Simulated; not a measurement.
# How long does r²SCAN take for W2O5?

The system is a crystal of composition W2O5. A relaxation of cell and atoms at the r²SCAN level (7 atoms, 10×10×6 k mesh) finished in 6.9 min, on 2 threads of an Intel Xeon 6975P-C (Granite Rapids). Every run below took under ten minutes.

Starting cell: 7 atoms, space group Cmmm, edges of 3.780, 3.799 and 6.691 Å, angles of 90°, 106.4° and 90°, 13.17 Å³ per atom. Relaxation of cell and atoms, computed with an electronic-structure code. Further output: populations and fields on a grid. Settings: plane waves to 500 eV with PAW; a 10×10×6 k mesh; spin-polarised. r²SCAN took 6.9 min on 2 threads of an Intel Xeon 6975P-C (Granite Rapids). Result: relaxed volume 13.20 Å³/atom, no gap, net moment 1.06 μB.

Starting cell: 7 atoms, edges of 3.781, 3.801 and 6.676 Å, angles of 90°, 106.4° and 90°, 13.15 Å³ per atom. Relaxation of cell and atoms, run with an electronic-structure code. Settings: plane waves to 420 eV with PAW; a 6×6×4 k mesh; no spin polarisation. PBEsol took 16 s on 2 threads of a virtual AMD Turin (Zen 5). Result: relaxed volume 13.11 Å³/atom, no gap.

The r²SCAN run was launched with `dft run input.yaml --threads 2 --pin off --max-ram 5120MiB --backend cpu --events-out ev --progress --plain --runs-dir out`.

Times are wall-clock times, each measured once on a shared host, where other jobs can slow it. The times of the program are those of a development build of December 2026. With spin, its times can include a search for a lower state. Some runs may not have reached the lowest state. Results belong to these settings; their convergence is not shown here.
